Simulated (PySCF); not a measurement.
# SnSiH2OClF: results and run times by method

SnSiH2OClF (SMILES F[SiH]1[O][SnH]1[Cl]) has 7 atoms, and is taken here as neutral and with spin multiplicity 1. A run at the CCSD(T)/def2-SVP level (100 basis functions) took 1.9 min in PySCF, on 1 thread of an Intel Xeon at 2.5 GHz (Skylake/Cascade Lake). Every run below took under ten minutes.

Neighbour distances include: Sn–Cl 2.33 Å, Sn–Si 2.49 Å, Sn–O 2.17 Å, Si–F 1.58 Å. Single points, run with PySCF 2.14.0. Each one ran with 1 thread of an Intel Xeon at 2.5 GHz (Skylake/Cascade Lake).

| Method | Basis | Energy (hartree) | Correlation energy (hartree) | HOMO–LUMO gap (eV) | Dipole (D) | Wall time | Notes |
| --- | --- | --- | --- | --- | --- | --- | --- |
| BLYP | STO-3G (57 functions) | −6880.20832 | – | 3.52 | 4.21 | 49 s | also forces |
| r²SCAN | def2-SVP (100 functions) | −1139.94454 | – | 3.57 | 3.55 | 1.9 min | core potential; also forces |
| HF | def2-TZVP (198 functions) | −1137.48000 | – | 10.35 | 4.18 | 4.0 min | core potential; also forces |
| B3LYP | def2-TZVP (198 functions) | −1140.60658 | – | 4.59 | 3.72 | 5.9 min | core potential; also forces |
| PBE0 | def2-SVP (100 functions) | −1139.54863 | – | 4.97 | 3.65 | 79 s | core potential; also forces |
| CCSD(T) | def2-SVP (100 functions) | −1137.71544 | −0.75088 | – | – | 1.9 min | 16 frozen orbitals; core potential |

With matching settings and hardware, PBE0/def2-SVP took about 0.70 times as long as r²SCAN/def2-SVP. A ratio under one can come from fewer iterations or a quieter host. No ratio to r²SCAN/def2-SVP is drawn for B3LYP/def2-TZVP or CCSD(T)/def2-SVP, since the runs differ in settings.

The CCSD(T)/def2-SVP run was launched with `OMP_NUM_THREADS=1 python job.py`.

Times are wall-clock times, each measured once on a host shared with other jobs, which makes it rough. Results belong to these settings; their convergence is not shown here.
